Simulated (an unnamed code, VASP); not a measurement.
# How long does r²SCAN take for MoCo2B4?

The system is a crystal of composition MoCo2B4. A run at the r²SCAN level (7 atoms, 6×6×6 k mesh) needed 2.2 min in the unnamed code, on 1 thread of an Arm Neoverse V1, building on an earlier run.

Cell: 7 atoms, space group Immm, edges of 6.711 Å, angles of 153.2°, 37.9° and 153.7°, 8.60 Å³ per atom. Single point with forces and stress, computed with VASP 6.6.1. Settings: plane waves to 520 eV with PAW (B, Co, Mo_sv); an 8×8×8 k mesh; no spin polarisation; PBE. Result: no gap, pressure 9.8 GPa, largest force 9.249 eV/Å.

The forces show that the atoms are well away from equilibrium.

Another cell: 7 atoms, space group Immm, edges of 2.973, 3.117 and 6.684 Å, angles of 76.5°, 102.9° and 90°, 8.38 Å³ per atom. Single point with forces, stress, bands on a path, DOS, Bader charges, populations and fields on a grid, computed with the unnamed code. Settings: plane waves to 500 eV with PAW; a 6×6×6 k mesh; no spin polarisation; started from an earlier run. r²SCAN took 2.2 min on 1 thread of an Arm Neoverse V1. Result: no gap, pressure 12.8 GPa, largest force 9.520 eV/Å.

The forces show that the atoms are well away from equilibrium.

The r²SCAN run was launched with `dft run input.yaml --threads 1 --pin off --max-ram 2560MiB --backend cpu --events-out ev --progress --plain --runs-dir out`.

Each time is the wall time of a single run on a host shared with other jobs, which makes it rough. The unnamed code was a development build of December 2026, and later builds may differ in speed. The results hold for the settings shown, and need not be converged.
